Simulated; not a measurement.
Timings for Y16HO23: PBE and B3LYP

The system is a supercell of composition Y16HO23 with a charge of −1 per cell. A run at the B3LYP level (40 atoms, 1×1×1 shifted k mesh) took 1.8 min, on 8 threads of an Arm Neoverse V1, building on an earlier run. Every run below took under five minutes.

Cell: 40 atoms, edges of 9.229 Å, angles of 109.5°, 15.13 Å³ per atom. Single points with forces, computed with an electronic-structure code. Settings: plane waves to 420 eV with PAW (an earlier set); a 1×1×1 shifted k mesh; no spin polarisation. Each one ran with 8 threads of an Arm Neoverse V1.

Method  Gap (eV)  Largest force (eV/Å)  Wall time  Notes
PBE     0.10      1.630                 5.7 s
B3LYP   1.02      1.713                 1.8 min    started from an earlier run

No ratio is drawn from the two times, since the runs differ in settings. From PBE to B3LYP the gap goes from 0.10 to 1.02 eV. At one k point in this cell, the results of B3LYP may be off. The forces show that the atoms are well away from equilibrium.

The B3LYP run was launched with:
    dft run input.yaml --threads 8 --pin off --max-ram 18841MiB --backend cpu --events-out ev --progress --plain --runs-dir out

Times are wall-clock times, each measured once on a host shared with other jobs, which makes it rough. The times of the program are those of a development build of December 2026. Gaps lie between the cell's highest filled and lowest empty level on the k mesh. The 1×1×1 mesh is coarse, and a denser one would cost more. The results hold for the settings shown, and need not be converged.
